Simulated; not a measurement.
# W18PSe35: results and run times by method

The system is a supercell of composition W18PSe35. A run at the HSE06 level (54 atoms, 1×1×1 shifted k mesh) needed 2.0 min, on one NVIDIA H100 GPU and 2 threads of an AMD EPYC 7R13 (Zen 3), building on an earlier run. Every run below took under five minutes.

Cell: 54 atoms, edges of 9.750, 9.750 and 12.826 Å, angles of 90°, 90° and 120°, 19.55 Å³ per atom. Single points with forces, run with an electronic-structure code. Settings: a 1×1×1 shifted k mesh; spin-polarised; total moment held. Each one ran with one NVIDIA H100 GPU and 2 threads of an AMD EPYC 7R13 (Zen 3).
- PBE (plane waves to 550 eV with PAW (an earlier set)): 5.6 s; gap 0.20 eV, largest force 0.026 eV/Å, net moment 1.00 μB
- r²SCAN (plane waves to 500 eV with PAW (an earlier set)): 9.6 s; gap 0.32 eV, largest force 0.441 eV/Å, net moment 1.00 μB
- HSE06 (plane waves to 420 eV with PAW (an earlier set); started from an earlier run; also populations, field gradients and analysis of states): 2.0 min; largest force 0.641 eV/Å

No ratio to PBE is drawn for r²SCAN or HSE06, since the runs differ in settings. At one k point in this cell, the results of HSE06 may be off.

Each time is the wall time of a single run on a host shared with other jobs, which makes it rough. Other jobs may have used the GPU too. The times of the program are those of a development build of December 2026. With spin, its times can include a search for a lower state. Gaps lie between the cell's highest filled and lowest empty level on the k mesh. The 1×1×1 mesh is coarse, and a denser one would cost more. The results hold for the settings shown, and need not be converged.
